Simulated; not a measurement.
# Cd31BiTe32 at 2 levels of theory: results, times and hardware

The system is a supercell of composition Cd31BiTe32 with a charge of −1 per cell. A run at the HSE06 level (64 atoms, 1×1×1 shifted k mesh) took 78 s, on one NVIDIA GB200 GPU and 8 threads of an Arm Neoverse V2. Every run below took under five minutes.

Cell: 64 atoms, edges of 12.979 Å, angles of 90°, 34.16 Å³ per atom. Single point with forces, populations and analysis of states, run with an electronic-structure code. Settings: plane waves to 420 eV with PAW; a 1×1×1 shifted k mesh; no spin polarisation; symmetry off. HSE06 took 78 s on one NVIDIA GB200 GPU and 8 threads of an Arm Neoverse V2. Result: gap 0.92 eV, largest force 0.226 eV/Å.

Starting cell: 64 atoms, edges of 12.979 Å, angles of 90°, 34.16 Å³ per atom. Its atoms' positions may differ from those above. Relaxation of the atoms, run with an electronic-structure code. Further output: populations. Settings: plane waves to 420 eV with PAW; a 1×1×1 shifted k mesh; no spin polarisation; symmetry off. PBEsol took 12 s on one NVIDIA GB200 GPU and 8 threads of an Arm Neoverse V2. Result: gap 0.36 eV.

The HSE06 run was launched with `dft run in.yaml --threads 8 --pin off --max-ram 118750MiB --runs-dir r --events-out ev --progress --plain --backend cuda --devices 0, --max-vram 170GiB`.

Times are wall-clock times, each measured once on a shared host, where other jobs can slow it. Other jobs may have used the GPU too. The program was a development build of December 2026, and later builds may differ in speed. Gaps lie between the cell's highest filled and lowest empty level on the k mesh. Results belong to these settings; their convergence is not shown here.
